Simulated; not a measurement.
# The cost of calculations on CH6AlSi

CH6AlSi has 9 atoms, and is taken here with a charge of +1 and with spin multiplicity 1. A geometry optimisation at the r²SCAN-D4/def2-SVP level (80 basis functions) finished in 42 s, on 2 threads of an Intel Xeon Platinum 8488C (Sapphire Rapids). Every run below took under a minute.

Neighbour distances at the start: Al–Si 2.52 Å, Si–C 1.90 Å, Al–H 1.54 to 1.55 Å, C–H 1.09 to 1.10 Å. Geometry optimisation, computed with an electronic-structure code. Settings: def2-SVP (80 functions). r²SCAN-D4 took 42 s on 2 threads of an Intel Xeon Platinum 8488C (Sapphire Rapids). Result: energy −572.98017 hartree.

Neighbour distances at the start: Al–Si 2.46 Å, Si–C 1.91 Å, Al–H 1.52 Å, C–H 1.09 Å. Geometry optimisation, run with an electronic-structure code. Settings: def2-SVP (80 functions). PBE-D4 took 26 s on 2 threads of an Arm Neoverse V2. Result: energy −572.75142 hartree.

The r²SCAN-D4 run was launched with `dft run input.yaml --threads 2 --pin off --max-ram 3072MiB --backend cpu --events-out ev --progress --plain --runs-dir out`.

Times are wall-clock times, each measured once on a host shared with other jobs, which makes it rough. The times of the program are those of a development build of December 2026. Unless noted, its times include a search for a lower state from other starts. Results belong to these settings; their convergence is not shown here.
